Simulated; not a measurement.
# Timings for C3H9Cl3GaP: LDA, CCSD(T) and more

C3H9Cl3GaP (SMILES C[P+](C)(C)[Ga-]([Cl])([Cl])[Cl]) has 17 atoms, and is taken here as neutral and with spin multiplicity 1. A run at the CCSD(T)/def2-TZVPP level (435 basis functions) took 49 s, on one NVIDIA H100 GPU and 4 threads of an AMD EPYC 7R13 (Zen 3).

Neighbour distances: Ga–Cl 2.17 Å, Ga–P 2.39 Å, C–P 1.81 Å, C–H 1.09 Å. Single points, computed with an electronic-structure code. Each one ran with one NVIDIA H100 GPU and 4 threads of an AMD EPYC 7R13 (Zen 3).

| Method | Basis | Energy (hartree) | Correlation energy (hartree) | HOMO–LUMO gap (eV) | Dipole (D) | Wall time | Notes |
| --- | --- | --- | --- | --- | --- | --- | --- |
| LDA | def2-TZVPP (435 functions) | −3756.98115 | – | 5.46 | – | 5.5 s |  |
| revPBE-D4 | def2-TZVPP (435 functions) | −3766.42012 | – | 5.73 | – | 5.5 s |  |
| B97M-V | def2-TZVPP (435 functions) | −3766.06898 | – | 6.39 | – | 17 s |  |
| r²SCAN-D4 | def2-TZVPP (435 functions) | −3766.68418 | – | 6.31 | 8.35 | 9.0 s | also forces |
| CAM-B3LYP-D4 | def2-TZVPP (435 functions) | −3766.98666 | – | 10.15 | – | 7.5 s |  |
| HSE06-D4 | def2-TZVPP (435 functions) | −3765.87209 | – | 7.13 | – | 17 s |  |
| PBE0-D4 | def2-TZVPP (435 functions) | −3765.91140 | – | 7.89 | – | 9.5 s |  |
| PBE-QIDH | def2-TZVPP (435 functions) | −3765.21403 | – | – | – | 7.5 s | 32 frozen orbitals |
| MP2 | def2-QZVPP (810 functions) | −3763.59436 | −1.83466 | – | – | 21 s | 32 frozen orbitals |
| RPA@PBE | def2-TZVPP (435 functions) | −3763.99743 | −2.44178 | – | – | 4.7 s | 32 frozen orbitals |
| CCSD(T) | def2-TZVPP (435 functions) | −3763.30319 | −1.63631 | – | – | 49 s | 32 frozen orbitals |

No ratio to LDA/def2-TZVPP is drawn for the higher levels, because of different settings or a GPU on a shared host.

The CCSD(T)/def2-TZVPP run was launched with `dft run in.yaml --threads 4 --pin off --events-out ev --progress --plain --max-ram 66560MiB --backend cuda --devices 0, --max-vram 37GiB`.

Times are wall-clock times, each measured once on a shared host, where other jobs can slow it. Other jobs may have used the GPU too. The times of the program are those of a development build of December 2026. Unless noted, its times include a search for a lower state from other starts. The results hold for the settings shown, and need not be converged.
